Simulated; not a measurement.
# CH4LiMgO: results and run times by method

CH4LiMgO (SMILES [Li][OH+][Mg][CH3]) has 8 atoms, and is taken here with a charge of +1 and with spin multiplicity 1. A run at the CCSD(T)/def2-TZVPP level (169 basis functions) took 51 s, on 2 threads of an Arm Neoverse V2. Every run below took under a minute.

Neighbour distances include: Mg–O 1.91 Å, Mg–C 2.05 Å, Li–O 1.77 Å, O–H 0.96 Å. Single points, run with an electronic-structure code. Settings: def2-TZVPP (169 functions). Each run used 2 threads of an Arm Neoverse V2.

| Method | Energy (hartree) | Correlation energy (hartree) | HOMO–LUMO gap (eV) | Wall time | Notes |
| --- | --- | --- | --- | --- | --- |
| PBE-D4 | −322.97466 | – | – | 1.8 s |  |
| r²SCAN-D4 | −323.16751 | – | – | 3.4 s |  |
| B3LYP-D4 | −323.30113 | – | – | 2.2 s |  |
| PBE0-D4 | −323.00475 | – | 5.40 | 2.1 s |  |
| ωB97M-V | −323.19272 | – | – | 9.0 s |  |
| CCSD(T) | −322.77316 | −0.71035 | – | 51 s | 3 frozen orbitals |

At the same numerical settings on the same kind of machine, r²SCAN-D4 took about 1.9 times as long as PBE-D4, ωB97M-V about 5.1 times and CCSD(T) about 29 times.

The CCSD(T) run was launched with `dft run in.yaml --threads 2 --pin off --events-out ev --progress --plain --max-ram 4352MiB`.

Each time is the wall time of a single run on a shared host, where other jobs can slow it. The program was a development build of December 2026, and later builds may differ in speed. Unless noted, its times include a search for a lower state from other starts. Results belong to these settings; their convergence is not shown here.
